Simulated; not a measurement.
# C3H9LiSi at 2 levels of theory: results, times and hardware

C3H9LiSi has 14 atoms, and is taken here as neutral and with spin multiplicity 1. A run at the r²SCAN-D4/def2-SVP level (114 basis functions) finished in 4.5 s, on 2 threads of an Intel Xeon at 2.5 GHz (Skylake/Cascade Lake).

Neighbour distances include: Si–C 1.90 Å, C–C 1.53 Å, Li–C 1.92 to 2.47 Å, Si–H 1.46 to 1.47 Å. Single points, run with an electronic-structure code. Hardware for each run: 2 threads of an Intel Xeon at 2.5 GHz (Skylake/Cascade Lake).

| Method | Basis | Energy (hartree) | Wall time | Notes |
| --- | --- | --- | --- | --- |
| r²SCAN-D4 | def2-SVP (114 functions) | −416.40317 | 4.5 s | no search from other starts |
| HF | STO-3G (38 functions) | −410.35355 | 0.68 s |  |

No ratio is drawn from the two times, since the runs differ in settings.

The r²SCAN-D4/def2-SVP run was launched with `dft run input.yaml --threads 2 --pin off --max-ram 4350MiB --events-out events.jsonl --progress --plain --runs-dir runs`.

Each time is the wall time of a single run on a host shared with other jobs, which makes it rough. The program was a development build of December 2026, and later builds may differ in speed. Unless noted, its times include a search for a lower state from other starts. Results belong to these settings; their convergence is not shown here.
